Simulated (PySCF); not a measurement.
What KT3 and B3LYP cost for C4H5ClSeSi

C4H5ClSeSi (SMILES [SiH3]c1c[se]cc1Cl) has 12 atoms, and is taken here as neutral and with spin multiplicity 1. A run at the B3LYP/def2-SVP level (149 basis functions) finished in 13 s in PySCF, on 1 thread of an Intel Xeon Platinum 8259CL (Cascade Lake). Every run below took under a minute.

Neighbour distances include: C–Se 1.85 to 1.86 Å, C–Cl 1.72 Å, Si–C 1.88 Å, C–C 1.36 to 1.42 Å. Single point, run with PySCF 2.14.0 (with in-house routines). Settings: def2-SVP (149 functions); density fitting; continuum solvent, chloroform. B3LYP took 13 s on 1 thread of an Intel Xeon Platinum 8259CL (Cascade Lake). Result: energy −3306.07772 hartree, HOMO–LUMO gap 5.58 eV, dipole 1.73 D.

The geometry is the same as above. NMR calculation, computed with PySCF 2.14.0 (with in-house routines). Settings: pcSseg-1 (182 functions); density fitting; continuum solvent, chloroform. KT3 took 27 s on 1 thread of an Intel Xeon Platinum 8259CL (Cascade Lake). Result: mean C shielding 56.6 ppm, mean H shielding 26.09 ppm, HOMO–LUMO gap 4.16 eV.

Each time is the wall time of a single run on a shared host, where other jobs can slow it. The results hold for the settings shown, and need not be converged.
